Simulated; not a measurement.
# Cs3H2 at 10 levels of theory: results, times and hardware

Cs3H2 has 5 atoms, and is taken here as neutral and with spin multiplicity 4, which need not be its ground state. A run at the CCSD(T)/def2-TZVPP level (136 basis functions) needed 52 s, on 4 threads of an Arm Neoverse V2, building on an earlier run. Every run below took under a minute.

No bond of normal length joins its 5 pieces, which come within 0.78 Å. Single points, computed with an electronic-structure code. Settings: unrestricted; no search from other starts; core potential; started from an earlier run. Each one ran with 4 threads of an Arm Neoverse V2.

| Method | Basis | Energy (hartree) | Correlation energy (hartree) | Wall time | Notes |
| --- | --- | --- | --- | --- | --- |
| PBE-D4 | def2-TZVP (99 functions) | −61.64097 | – | 2.1 s |  |
| B97M-V | def2-TZVP (99 functions) | −61.63854 | – | 14 s |  |
| r²SCAN-D4 | def2-TZVP (99 functions) | −61.62749 | – | 4.9 s |  |
| BHLYP-D4 | def2-TZVP (99 functions) | −61.47045 | – | 2.4 s |  |
| HSE06-D4 | def2-TZVP (99 functions) | −61.61490 | – | 2.4 s |  |
| ωB97X-V | def2-TZVP (99 functions) | −61.54222 | – | 16 s |  |
| PBE-QIDH | def2-TZVP (99 functions) | −61.40471 | – | 3.5 s | no frozen orbitals |
| MP2 | def2-TZVP (99 functions) | −61.03702 | −0.34715 | 0.60 s | no frozen orbitals |
| RPA@PBE | def2-TZVP (99 functions) | −61.24932 | −0.57192 | 3.0 s | no frozen orbitals |
| CCSD(T) | def2-TZVPP (136 functions) | −61.21140 | −0.52105 | 52 s | no frozen orbitals |

No ratio to PBE-D4/def2-TZVP is drawn for the higher levels, because of different settings or a start from an earlier run.

The CCSD(T)/def2-TZVPP run was launched with `dft run in.yaml --threads 4 --pin off --events-out ev --progress --plain --max-ram 3916MiB`.

Times are wall-clock times, each measured once on a shared host, where other jobs can slow it. The program was a development build of December 2026, and later builds may differ in speed. Results belong to these settings; their convergence is not shown here.
